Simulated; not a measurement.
# Timings for BGeH4OF2: r²SCAN and PBE0

BGeH4OF2 (SMILES FB(F)[OH+][GeH3]) has 9 atoms, and is taken here with a charge of +1 and with spin multiplicity 3, which need not be its ground state. A run at the PBE0/def2-TZVPD level (247 basis functions) took 1.7 min, on 2 threads of an Intel Xeon Platinum 8259CL (Cascade Lake). Every run below took under five minutes.

Neighbour distances include: Ge–O 2.02 Å, B–F 1.29 to 1.30 Å, B–O 1.42 Å, Ge–H 1.52 Å. Single point, run with an electronic-structure code. Settings: def2-TZVPD (247 functions); unrestricted. PBE0 took 1.7 min on 2 threads of an Intel Xeon Platinum 8259CL (Cascade Lake). Result: energy −2378.36614 hartree.

Another geometry was used too. Neighbour distances include: Ge–O 2.18 Å, B–F 1.28 to 1.31 Å, B–O 1.36 Å, Ge–H 1.50 to 1.51 Å. Single point, computed with an electronic-structure code. Settings: def2-SVP (108 functions); unrestricted; no search from other starts. r²SCAN-D4 took 4.2 s on 2 threads of an Intel Xeon Platinum 8259CL (Cascade Lake). Result: energy −2378.17842 hartree.

The PBE0/def2-TZVPD run was launched with `dft run input.yaml --threads 2 --pin off --max-ram 4350MiB --events-out events.jsonl --progress --plain --runs-dir runs`.

Times are wall-clock times, each measured once on a host shared with other jobs, which makes it rough. The times of the program are those of a development build of December 2026. Unless noted, its times include a search for a lower state from other starts. The results hold for the settings shown, and need not be converged.
